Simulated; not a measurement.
# Ti36CN36H2O2 at 3 levels of theory: results, times and hardware

The system is a slab of composition Ti36CN36H2O2. A run at the r²SCAN level (77 atoms, 4×4×1 k mesh) took 11 s, on one NVIDIA H100 GPU and 4 threads of an AMD EPYC 7R13 (Zen 3). Every run below took under a minute.

Cell: 77 atoms, edges of 8.994, 8.994 and 21.860 Å, angles of 90°. Single points with forces, run with an electronic-structure code. Settings: a 4×4×1 k mesh; no spin polarisation. Hardware for each run: one NVIDIA H100 GPU and 4 threads of an AMD EPYC 7R13 (Zen 3).

| Method | Basis | Gap (eV) | Largest force (eV/Å) | Wall time |
| --- | --- | --- | --- | --- |
| PBE | PAW, 420 eV | none | 2.041 | 6.6 s |
| revPBE-D3(BJ) | PAW, 420 eV | none | 2.343 | 5.7 s |
| r²SCAN | PAW, 500 eV | none | 2.160 | 11 s |

No ratio to PBE is drawn for r²SCAN, since the runs differ in settings. The forces show that the atoms are well away from equilibrium.

Times are wall-clock times, each measured once on a shared host, where other jobs can slow it. Other jobs may have used the GPU too. The program was a development build of December 2026, and later builds may differ in speed. Results belong to these settings; their convergence is not shown here.
